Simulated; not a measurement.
# How long does r²SCAN take for Ga2N2H6F2?

Ga2N2H6F2 has 12 atoms, and is taken here as neutral and with spin multiplicity 1. A run at the r²SCAN-D4/def2-SVP level (150 basis functions) finished in 4.5 s, on 2 threads of an Arm Neoverse V1. Every run below took under ten seconds.

Neighbour distances: Ga–F 1.76 to 1.77 Å, Ga–N 1.82 to 2.11 Å, Ga–H 1.52 to 1.53 Å, N–H 1.02 Å. Single points, computed with an electronic-structure code. Hardware for each run: 2 threads of an Arm Neoverse V1.

| Method | Basis | Energy (hartree) | HOMO–LUMO gap (eV) | Wall time | Notes |
| --- | --- | --- | --- | --- | --- |
| r²SCAN-D4 | def2-SVP (150 functions) | −4161.77521 | 4.99 | 4.5 s | no search from other starts |
| HF | STO-3G (62 functions) | −4108.89286 | – | 0.79 s |  |

No cost ratio is given, since the runs differ in settings.

The r²SCAN-D4/def2-SVP run was launched with `dft run input.yaml --threads 2 --pin off --max-ram 6090MiB --events-out events.jsonl --progress --plain --runs-dir runs`.

Times are wall-clock times, each measured once on a host shared with other jobs, which makes it rough. The program was a development build of December 2026, and later builds may differ in speed. Unless noted, its times include a search for a lower state from other starts. The results hold for the settings shown, and need not be converged.
